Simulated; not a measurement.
# How long does CCSD(T) take for C2H6SeSi2?

C2H6SeSi2 (SMILES C=C1[Se][SiH]1[SiH3]) has 11 atoms, and is taken here as neutral and with spin multiplicity 1. A run at the CCSD(T)/def2-TZVPP level (278 basis functions) took 5.4 min, on 4 threads of an Arm Neoverse V2.

Neighbour distances include: Si–Se 2.27 Å, C–Se 1.94 Å, Si–Si 2.33 Å, Si–C 1.82 Å. Single points, computed with an electronic-structure code. Each run used 4 threads of an Arm Neoverse V2.

| Method | Basis | Energy (hartree) | Correlation energy (hartree) | HOMO–LUMO gap (eV) | Dipole (D) | Wall time | Notes |
| --- | --- | --- | --- | --- | --- | --- | --- |
| PBE-D4 | def2-TZVPP (278 functions) | −3059.62295 | – | 3.45 | 1.34 | 3.3 s | also forces |
| r²SCAN-D4 | def2-TZVPP (278 functions) | −3060.26899 | – | 3.82 | 1.52 | 7.0 s | also forces |
| B3LYP-D4 | def2-TZVPP (278 functions) | −3060.47591 | – | 4.83 | 1.58 | 7.5 s | also forces |
| PBE0-D4 | def2-TZVPP (278 functions) | −3059.76185 | – | 5.22 | – | 4.9 s |  |
| ωB97X-V | def2-TZVPP (278 functions) | −3060.03720 | – | 9.35 | – | 12 s |  |
| B2PLYP | def2-TZVPP (278 functions) | −3059.68071 | – | – | – | 8.5 s | 21 frozen orbitals |
| MP2 | def2-QZVPP (523 functions) | −3058.19264 | −1.17461 | – | – | 40 s | 21 frozen orbitals |
| CCSD(T) | def2-TZVPP (278 functions) | −3057.87042 | −0.92049 | – | – | 5.4 min | 21 frozen orbitals |

With matching settings and hardware, r²SCAN-D4/def2-TZVPP took about 2.1 times as long as PBE-D4/def2-TZVPP, and B3LYP-D4/def2-TZVPP about 2.3 times. No ratio to PBE-D4/def2-TZVPP is drawn for the other higher levels, since the runs differ in settings.

The CCSD(T)/def2-TZVPP run was launched with `dft run in.yaml --threads 4 --pin off --events-out ev --progress --plain --max-ram 10444MiB`.

Each time is the wall time of a single run on a shared host, where other jobs can slow it. The program was a development build of December 2026, and later builds may differ in speed. Unless noted, its times include a search for a lower state from other starts. The results hold for the settings shown, and need not be converged.
